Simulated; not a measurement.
# What PBE and HSE06 cost for BaLa2O4

The system is a crystal of composition BaLa2O4. A run at the HSE06 level (14 atoms, 4×4×2 k mesh) finished in 2.2 min, on one NVIDIA H100 GPU and 2 threads of an AMD EPYC 7R13 (Zen 3).

Cell: 14 atoms, space group Cmcm, edges of 6.285, 6.285 and 11.786 Å, angles of 90°, 90° and 146.4°, 18.40 Å³ per atom. Single points with forces, stress and bands on a path, computed with an electronic-structure code. Settings: no spin polarisation. Each run used one NVIDIA H100 GPU and 2 threads of an AMD EPYC 7R13 (Zen 3).
- PBE (plane waves to 420 eV with PAW; 8×8×2 mesh; also fields on a grid): 10 s; gap 2.67 eV, pressure 1.2 GPa, largest force 0.065 eV/Å
- r²SCAN (plane waves to 500 eV with PAW; 8×8×2 mesh): 9.8 s; gap 3.06 eV, pressure 0.0 GPa, largest force 0.001 eV/Å
- HSE06 (plane waves to 420 eV with PAW; 4×4×2 mesh): 2.2 min; gap 4.00 eV, pressure −0.8 GPa, largest force 0.107 eV/Å
- PBE0 (plane waves to 420 eV with PAW; 4×4×2 mesh; also fields on a grid): 1.9 min; gap 4.75 eV, pressure −0.8 GPa, largest force 0.095 eV/Å

No ratio to PBE is drawn for r²SCAN, HSE06 or PBE0, since the runs differ in settings.

Starting cell: 14 atoms, space group Cmcm, edges of 6.311, 6.311 and 11.840 Å, angles of 90°, 90° and 146.4°, 18.65 Å³ per atom. Relaxations of cell and atoms, run with an electronic-structure code. Settings: a 6×6×2 k mesh; no spin polarisation. Hardware for each run: one NVIDIA H100 GPU and 2 threads of an AMD EPYC 7R13 (Zen 3).
- PBEsol (plane waves to 420 eV with PAW): 15 s; relaxed volume 17.90 Å³/atom, gap 2.55 eV
- r²SCAN (plane waves to 500 eV with PAW): 20 s; relaxed volume 18.40 Å³/atom, gap 3.06 eV

No cost ratio is given, since the runs differ in settings.

Each time is the wall time of a single run on a shared host, where other jobs can slow it. Other jobs may have used the GPU too. The times of the program are those of a development build of December 2026. Gaps are read on the k mesh, which can miss the band edges. The results hold for the settings shown, and need not be converged.
